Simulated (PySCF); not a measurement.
# How long does B3LYP take for C6H11NO?

C6H11NO (SMILES CN1CCCCC1=O) has 19 atoms, and is taken here as neutral and with spin multiplicity 1. A run at the B3LYP/def2-SVPD level (251 basis functions) finished in 31 s in PySCF, on 1 thread of an Intel Xeon at 2.7 GHz. Every run below took under a minute.

Neighbour distances: C–O 1.22 Å, C–N 1.37 to 1.45 Å, C–C 1.52 Å, C–H 1.10 to 1.11 Å. NMR calculation with field gradients, run with PySCF 2.14.0 (with in-house routines). Settings: pcSseg-1 (191 functions); density fitting; continuum solvent, chloroform. WP04 took 39 s on 1 thread of an Intel Xeon at 2.7 GHz. Result: mean C shielding 114.6 ppm, mean H shielding 29.26 ppm, HOMO–LUMO gap 6.59 eV.

The geometry is the same as above. Single point, computed with PySCF 2.14.0 (with in-house routines). Settings: def2-SVPD (251 functions); density fitting; continuum solvent, chloroform. B3LYP took 31 s on 1 thread of an Intel Xeon at 2.7 GHz. Result: energy −365.02740 hartree, HOMO–LUMO gap 6.92 eV, dipole 5.18 D.

Times are wall-clock times, each measured once on a host shared with other jobs, which makes it rough. Results belong to these settings; their convergence is not shown here.
